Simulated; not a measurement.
# Sn7: results and run times by method

Sn7 has 7 atoms, and is taken here with a charge of +1 and with spin multiplicity 2. A run at the RPA@PBE/def2-SVP level (182 basis functions) needed 20 s, on 4 threads of an Arm Neoverse V2, building on an earlier run.

Neighbour distances: Sn–Sn 2.93 to 3.40 Å. Single points, run with an electronic-structure code. Settings: unrestricted; no search from other starts; core potential; started from an earlier run. Each one ran with 4 threads of an Arm Neoverse V2.
- PBE-D4 (def2-SVP, 182 functions): 9.0 s; energy −1500.17730 hartree
- r²SCAN-D4 (def2-TZVP, 350 functions): 45 s; energy −1500.74888 hartree
- HF (def2-TZVP, 350 functions): 95 s; energy −1493.45466 hartree
- PBE0-D4 (def2-SVP, 182 functions): 18 s; energy −1500.20428 hartree
- MP2 (def2-SVP, 182 functions; 28 frozen orbitals): 34 s; energy −1494.13621 hartree, correlation energy −0.72465 hartree
- RPA@PBE (def2-SVP, 182 functions; 28 frozen orbitals): 20 s; energy −1494.43832 hartree, correlation energy −1.12201 hartree

No ratio to PBE-D4/def2-SVP is drawn for the higher levels, because of different settings or a start from an earlier run. ⟨S²⟩ of the unrestricted determinant reaches 1.24, against 0.75 for a pure spin state.

The RPA@PBE/def2-SVP run was launched with `dft run in.yaml --threads 4 --pin off --events-out ev --progress --plain --max-ram 6963MiB`.

Times are wall-clock times, each measured once on a host shared with other jobs, which makes it rough. The program was a development build of December 2026, and later builds may differ in speed. Results belong to these settings; their convergence is not shown here.
